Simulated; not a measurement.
# What HF and r²SCAN cost for GaAlBH3

GaAlBH3 (SMILES [BH]1[AlH][GaH]1) has 6 atoms, and is taken here as neutral and with spin multiplicity 1. A run at the r²SCAN-D4/def2-SVP level (79 basis functions) needed 2.1 s, on 2 threads of an Intel Xeon at 2.5 GHz (Skylake/Cascade Lake).

Neighbour distances include: Ga–Al 2.83 Å, Ga–B 2.11 Å, Al–B 2.01 Å, Ga–H 1.79 Å. Single points, run with an electronic-structure code. Each run used 2 threads of an Intel Xeon at 2.5 GHz (Skylake/Cascade Lake).

| Method | Basis | Energy (hartree) | Wall time | Notes |
| --- | --- | --- | --- | --- |
| r²SCAN-D4 | def2-SVP (79 functions) | −2193.42541 | 2.1 s | no search from other starts |
| HF | STO-3G (35 functions) | −2165.78216 | 1.2 s |  |

No ratio is drawn from the two times, since the runs differ in settings.

The r²SCAN-D4/def2-SVP run was launched with `dft run input.yaml --threads 2 --pin off --max-ram 4350MiB --events-out events.jsonl --progress --plain --runs-dir runs`.

Times are wall-clock times, each measured once on a host shared with other jobs, which makes it rough. The times of the program are those of a development build of December 2026. Unless noted, its times include a search for a lower state from other starts. Results belong to these settings; their convergence is not shown here.
